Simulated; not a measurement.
C9H21O3STa at 3 levels of theory: results, times and hardware

C9H21O3STa has 35 atoms, and is taken here as neutral and with spin multiplicity 3, which need not be its ground state. A run at the PBE0-D4/def2-TZVP level (575 basis functions) needed 8.0 s, on one NVIDIA H100 GPU and 2 threads of an AMD EPYC 7R13 (Zen 3).

Neighbour distances include: Ta–S 2.20 Å, Ta–O 1.90 Å, C–O 1.43 Å, C–C 1.53 Å. Single points, run with an electronic-structure code. Settings: def2-TZVP (575 functions); unrestricted; no search from other starts; density fitting; core potential. Each run used one NVIDIA H100 GPU and 2 threads of an AMD EPYC 7R13 (Zen 3).

Method     Energy (hartree)  Wall time  Notes
PBE-D4     −1035.99334       6.0 s      started from an earlier run
r²SCAN-D4  −1036.52299       11 s       started from an earlier run
PBE0-D4    −1036.03214       8.0 s

No ratio to PBE-D4 is drawn for r²SCAN-D4 or PBE0-D4, because of different settings or a start from an earlier run.

The PBE0-D4 run was launched with:
    dft run in.yaml --threads 2 --pin off --events-out ev --progress --plain --max-ram 22528MiB --backend cuda --devices 0, --max-vram 18GiB

Each time is the wall time of a single run on a shared host, where other jobs can slow it. Other jobs may have used the GPU too. The times of the program are those of a development build of December 2026. The results hold for the settings shown, and need not be converged.
